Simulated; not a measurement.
# The cost of calculations on CH4BFGe

CH4BFGe has 8 atoms, and is taken here with a charge of +1 and with spin multiplicity 2. A run at the revPBE0-D3(BJ)/cc-pVTZ level (189 basis functions) took 27 s, on 2 threads of an Arm Neoverse V2.

Neighbour distances include: Ge–F 1.67 Å, Ge–C 2.27 Å, B–Ge 1.88 Å, B–C 1.40 Å. The geometry need not be a minimum. Single point with forces, computed with an electronic-structure code. Settings: def2-SVP (94 functions); unrestricted; scalar-relativistic. r²SCAN50-D3(BJ) took 6.5 s on 2 threads of an Arm Neoverse V2. Result: energy −2258.49756 hartree.

Another geometry was used too. Neighbour distances include: Ge–F 1.95 Å, B–Ge 1.75 Å, B–C 1.49 Å, Ge–H 1.24 Å. No bond of normal length joins CH2BFGe, H and H, which come within 1.35 Å. The geometry need not be a minimum. Single point, computed with an electronic-structure code. Settings: cc-pVTZ (189 functions); restricted open-shell. revPBE0-D3(BJ) took 27 s on 2 threads of an Arm Neoverse V2. Result: energy −2241.48939 hartree.

The revPBE0-D3(BJ)/cc-pVTZ run was launched with `dft run in.yaml --threads 2 --pin off --events-out ev --progress --plain --max-ram 4352MiB`.

Times are wall-clock times, each measured once on a shared host, where other jobs can slow it. The times of the program are those of a development build of December 2026. Unless noted, its times include a search for a lower state from other starts. Results belong to these settings; their convergence is not shown here.
